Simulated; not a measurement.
# The cost of calculations on CH7AlSi2

CH7AlSi2 (SMILES [SiH3][SiH]1[CH2][AlH]1) has 11 atoms, and is taken here as neutral and with spin multiplicity 1. A run at the CCSD(T)/def2-TZVPP level (255 basis functions) needed 7.2 min, on 2 threads of an AMD EPYC 7B13 (Zen 3). Every run below took under ten minutes.

Neighbour distances include: Si–Si 2.32 Å, Al–Si 2.33 Å, Si–C 1.94 Å, Al–C 1.95 Å. Single points, computed with an electronic-structure code. Hardware for each run: 2 threads of an AMD EPYC 7B13 (Zen 3).

| Method | Basis | Energy (hartree) | Correlation energy (hartree) | HOMO–LUMO gap (eV) | Dipole (D) | Wall time | Notes |
| --- | --- | --- | --- | --- | --- | --- | --- |
| LDA | def2-TZVPP (255 functions) | −859.92408 | – | 2.29 | – | 2.4 s |  |
| BLYP-D4 | def2-TZVPP (255 functions) | −863.69435 | – | 2.41 | – | 3.5 s |  |
| B97M-V | def2-TZVPP (255 functions) | −863.51402 | – | 2.71 | – | 14 s |  |
| r²SCAN-D4 | def2-TZVPP (255 functions) | −863.60671 | – | 2.82 | 1.25 | 7.5 s | also forces |
| HSE06-D4 | def2-TZVPP (255 functions) | −863.28636 | – | 3.35 | – | 6.0 s |  |
| PBE0-D4 | def2-TZVPP (255 functions) | −863.30906 | – | 4.10 | – | 5.5 s |  |
| r²SCANh-D4 | def2-TZVPP (255 functions) | −863.60011 | – | 3.43 | – | 8.5 s |  |
| PBE-QIDH | def2-TZVPP (255 functions) | −863.03152 | – | – | – | 9.5 s | 16 frozen orbitals |
| MP2 | def2-QZVPP (477 functions) | −862.26061 | −0.53224 | – | – | 36 s | 16 frozen orbitals |
| RPA@PBE | def2-TZVPP (255 functions) | −862.58865 | −0.94403 | – | – | 7.5 s | 16 frozen orbitals |
| CCSD(T) | def2-TZVPP (255 functions) | −862.28374 | −0.58159 | – | – | 7.2 min | 16 frozen orbitals |

On like hardware and at like settings, PBE-QIDH/def2-TZVPP took about 4.0 times as long as LDA/def2-TZVPP, RPA@PBE/def2-TZVPP about 3.2 times and CCSD(T)/def2-TZVPP about 180 times. No ratio to LDA/def2-TZVPP is drawn for r²SCAN-D4/def2-TZVPP or MP2/def2-QZVPP, since the runs differ in settings.

The CCSD(T)/def2-TZVPP run was launched with `dft run in.yaml --threads 2 --pin off --events-out ev --progress --plain --max-ram 4352MiB`.

Each time is the wall time of a single run on a shared host, where other jobs can slow it. The program was a development build of December 2026, and later builds may differ in speed. Unless noted, its times include a search for a lower state from other starts. Results belong to these settings; their convergence is not shown here.
